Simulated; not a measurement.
# InGa15N16: results and run times by method

The system is a periodic cell of composition InGa15N16. A run at the HSE06 level (64 atoms, 1×1×1 k mesh) took 6.6 min, on 7 threads of an Arm Neoverse V2.

Cell: 64 atoms, edges of 9.057 Å, angles of 90°, 11.61 Å³ per atom. Single point with forces, populations and analysis of states, computed with an electronic-structure code. Settings: plane waves to 420 eV with PAW; a 1×1×1 k mesh; no spin polarisation. HSE06 took 6.6 min on 7 threads of an Arm Neoverse V2. Result: gap 2.77 eV, largest force 0.120 eV/Å.

Starting cell: 64 atoms, edges of 9.055 Å, angles of 90°, 11.60 Å³ per atom. Relaxation of the atoms and part of the cell, run with an electronic-structure code. Further output: populations. Settings: plane waves to 420 eV with PAW; a 1×1×1 shifted k mesh; no spin polarisation; symmetry off. PBEsol took 2.4 min on 7 threads of an Arm Neoverse V2. Result: relaxed volume 11.61 Å³/atom, gap 2.77 eV.

The HSE06 run was launched with `dft run in.yaml --threads 7 --pin off --max-ram 26600MiB --runs-dir r --events-out ev --progress --plain`.

Times are wall-clock times, each measured once on a host shared with other jobs, which makes it rough. The program was a development build of December 2026, and later builds may differ in speed. Gaps are read on the k mesh, which can miss the band edges. Results belong to these settings; their convergence is not shown here.
